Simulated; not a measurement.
SiTe2 at 3 levels of theory: results, times and hardware

SiTe2 has 3 atoms, and is taken here with a charge of −1 and with spin multiplicity 2. A run at the PBE0-D4/def2-TZVPD level (161 basis functions) took 1.9 s, on 4 threads of an AMD EPYC 9R45 (Zen 5), building on an earlier run. Every run below took under ten seconds.

Neighbour distances: Te–Te 2.80 Å, Si–Te 2.49 Å. Single points, computed with an electronic-structure code. Settings: def2-TZVPD (161 functions); unrestricted; no search from other starts; core potential; started from an earlier run. Hardware for each run: 4 threads of an AMD EPYC 9R45 (Zen 5).

Method     Energy (hartree)  Wall time
PBE-D4     −825.49355        1.9 s
r²SCAN-D4  −825.82605        3.8 s
PBE0-D4    −825.55007        1.9 s

No ratio to PBE-D4 is drawn for r²SCAN-D4 or PBE0-D4, because of a start from an earlier run. The highest filled level lies above zero in at least one run, where the extra charge is then held only by the finite basis.

The PBE0-D4 run was launched with:
    dft run in.yaml --threads 4 --pin off --events-out ev --progress --plain --max-ram 3916MiB

Each time is the wall time of a single run on a host shared with other jobs, which makes it rough. The program was a development build of December 2026, and later builds may differ in speed. Results belong to these settings; their convergence is not shown here.
